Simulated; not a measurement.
# The cost of calculations on CH2Cl2

CH2Cl2 (SMILES Cl[CH-][ClH+]) has 5 atoms, and is taken here as neutral and with spin multiplicity 1. A run at the r²SCAN-D4/def2-SVP level (60 basis functions) took 3.3 s, on 1 thread of an AMD EPYC (Zen 3). Every run below took under ten seconds.

Neighbour distances: C–Cl 1.78 to 1.92 Å, Cl–H 1.29 Å, C–H 1.11 Å. Single points, run with an electronic-structure code. Each run used 1 thread of an AMD EPYC (Zen 3).

| Method | Basis | Energy (hartree) | Wall time | Notes |
| --- | --- | --- | --- | --- |
| r²SCAN-D4 | def2-SVP (60 functions) | −959.14314 | 3.3 s | no search from other starts |
| HF | STO-3G (25 functions) | −947.50341 | 0.89 s |  |

No ratio is drawn from the two times, since the runs differ in settings.

The r²SCAN-D4/def2-SVP run was launched with `dft run input.yaml --threads 1 --pin off --max-ram 2610MiB --events-out events.jsonl --progress --plain --runs-dir runs`.

Times are wall-clock times, each measured once on a host shared with other jobs, which makes it rough. The times of the program are those of a development build of December 2026. Unless noted, its times include a search for a lower state from other starts. The results hold for the settings shown, and need not be converged.
